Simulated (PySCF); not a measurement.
The cost of calculations on C6H4ClFS

C6H4ClFS (SMILES Fc1ccsc1C=CCl) has 13 atoms, and is taken here as neutral and with spin multiplicity 1. A run at the B3LYP/def2-SVP level (154 basis functions) needed 19 s in PySCF, on 1 thread of an Arm Neoverse N1. Every run below took under a minute.

Neighbour distances include: C–Cl 1.71 Å, C–S 1.72 to 1.74 Å, C–F 1.34 Å, C–C 1.33 to 1.43 Å. NMR calculation, run with PySCF 2.14.0 (with in-house routines). Settings: pcSseg-1 (187 functions); density fitting; continuum solvent, chloroform. B97-2 took 46 s on 1 thread of an Arm Neoverse N1. Result: mean C shielding 55.1 ppm, mean H shielding 24.70 ppm, HOMO–LUMO gap 4.73 eV.

The geometry is the same as above. Single point, computed with PySCF 2.14.0 (with in-house routines). Settings: def2-SVP (154 functions); density fitting; continuum solvent, chloroform. B3LYP took 19 s on 1 thread of an Arm Neoverse N1. Result: energy −1188.75558 hartree, HOMO–LUMO gap 4.65 eV, dipole 0.60 D.

Times are wall-clock times, each measured once on a host shared with other jobs, which makes it rough. Results belong to these settings; their convergence is not shown here.
